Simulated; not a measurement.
# How long does r²SCAN take for C2H9AlN?

C2H9AlN (SMILES CC[NH2+][AlH2]) has 13 atoms, and is taken here with a charge of +1 and with spin multiplicity 1. A run at the r²SCAN-D4/def2-SVP level (105 basis functions) finished in 1.8 s, on 2 threads of an Intel Xeon at 2.7 GHz. Every run below took under ten seconds.

Neighbour distances include: Al–N 1.98 Å, C–N 1.49 Å, C–C 1.52 Å, Al–H 1.52 Å. Single points, computed with an electronic-structure code. Each run used 2 threads of an Intel Xeon at 2.7 GHz.
- r²SCAN-D4 (def2-SVP, 105 functions; no search from other starts): 1.8 s; energy −378.28604 hartree
- HF (STO-3G, 33 functions): 0.23 s; energy −372.71629 hartree

No ratio is drawn from the two times, since the runs differ in settings.

The r²SCAN-D4/def2-SVP run was launched with `dft run input.yaml --threads 2 --pin off --max-ram 4350MiB --events-out events.jsonl --progress --plain --runs-dir runs`.

Times are wall-clock times, each measured once on a shared host, where other jobs can slow it. The times of the program are those of a development build of December 2026. Unless noted, its times include a search for a lower state from other starts. Results belong to these settings; their convergence is not shown here.
